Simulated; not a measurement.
# How long does B2PLYP take for AlSiP?

AlSiP has 3 atoms, and is taken here as neutral and with spin multiplicity 1. A run at the B2PLYP/def2-QZVPP level (210 basis functions) finished in 3.0 min, on 1 thread of an Arm Neoverse V2. Every run below took under five minutes.

Neighbour distances: Al–P 2.14 Å, Al–Si 2.37 Å. Single points, run with an electronic-structure code. Settings: def2-QZVPP (210 functions); unrestricted. Each run used 1 thread of an Arm Neoverse V2.

| Method | Energy (hartree) | Wall time | Notes |
| --- | --- | --- | --- |
| BLYP | −873.22262 | 68 s |  |
| PBE | −872.77003 | 61 s |  |
| B97M-V | −872.97674 | 3.9 min |  |
| r²SCAN | −873.11786 | 2.3 min |  |
| HF | −871.54190 | 99 s |  |
| B3LYP | −873.25415 | 2.2 min |  |
| PBE0 | −872.83135 | 2.1 min |  |
| ωB97M-V | −873.12845 | 3.2 min |  |
| B2PLYP | −872.83385 | 3.0 min | 15 frozen orbitals |

No ratio to PBE is drawn for the higher levels, because of searches for a lower state. ⟨S²⟩ of the unrestricted determinant reaches 1.94, against 0.00 for a pure spin state.

The B2PLYP run was launched with `dft run in.yaml --threads 1 --pin off --events-out ev --progress --plain --max-ram 2393MiB`.

Times are wall-clock times, each measured once on a host shared with other jobs, which makes it rough. The program was a development build of December 2026, and later builds may differ in speed. Unless noted, its times include a search for a lower state from other starts. The results hold for the settings shown, and need not be converged.
